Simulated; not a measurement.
# OsO2 at 3 levels of theory: results, times and hardware

OsO2 has 3 atoms, and is taken here with a charge of +1 and with spin multiplicity 2. A run at the PBE0-D4/def2-TZVP level (102 basis functions) finished in 7.5 s, on 4 threads of an AMD EPYC 7R43 (Zen 3). Every run below took under ten seconds.

Neighbour distances: Os–O 1.68 Å. Single points, computed with an electronic-structure code. Settings: def2-TZVP (102 functions); unrestricted; core potential. Each one ran with 4 threads of an AMD EPYC 7R43 (Zen 3).
- PBE-D4 (no search from other starts; started from an earlier run): 2.2 s; energy −240.73048 hartree
- r²SCAN-D4 (no search from other starts; started from an earlier run): 7.0 s; energy −240.78818 hartree
- PBE0-D4: 7.5 s; energy −240.62121 hartree

No ratio to PBE-D4 is drawn for r²SCAN-D4 or PBE0-D4, because of different settings or a start from an earlier run. ⟨S²⟩ of the unrestricted determinant reaches 1.13, against 0.75 for a pure spin state.

The PBE0-D4 run was launched with `dft run in.yaml --threads 4 --pin off --events-out ev --progress --plain --max-ram 3916MiB`.

Times are wall-clock times, each measured once on a shared host, where other jobs can slow it. The times of the program are those of a development build of December 2026. Unless noted, its times include a search for a lower state from other starts. The results hold for the settings shown, and need not be converged.
